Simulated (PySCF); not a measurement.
# C2H7F2NSi at 5 levels of theory: results, times and hardware

C2H7F2NSi (SMILES N[SiH2]CC(F)F) has 13 atoms, and is taken here as neutral and with spin multiplicity 1. An NMR calculation at the B3LYP/pcSseg-1 level (144 basis functions) needed 12 s in PySCF, on 1 thread of an Arm Neoverse V2. Every run below took under a minute.

Neighbour distances include: Si–N 1.73 Å, Si–C 1.89 Å, C–F 1.35 to 1.36 Å, C–C 1.50 Å. NMR calculations, run with PySCF 2.14.0 (with in-house routines). Settings: pcSseg-1 (144 functions); density fitting. Each one ran with 1 thread of an Arm Neoverse V2.
- B97-D: 15 s; mean C shielding 106.6 ppm, mean H shielding 28.83 ppm, HOMO–LUMO gap 6.11 eV
- PBE: 16 s; mean C shielding 105.6 ppm, mean H shielding 28.55 ppm, HOMO–LUMO gap 5.95 eV
- B3LYP: 12 s; mean C shielding 106.1 ppm, mean H shielding 28.83 ppm, HOMO–LUMO gap 7.75 eV
- PBE0: 10 s; mean C shielding 113.1 ppm, mean H shielding 28.68 ppm, HOMO–LUMO gap 8.29 eV
- mPW1PW91: 11 s; mean C shielding 112.4 ppm, mean H shielding 28.75 ppm, HOMO–LUMO gap 8.33 eV

With matching settings and hardware, B3LYP took about 0.75 times as long as PBE. A ratio under one can come from fewer iterations or a quieter host. No ratio to PBE is drawn for PBE0 or mPW1PW91, because of possibly different loads on the hosts.

Times are wall-clock times, each measured once on a host shared with other jobs, which makes it rough. The results hold for the settings shown, and need not be converged.
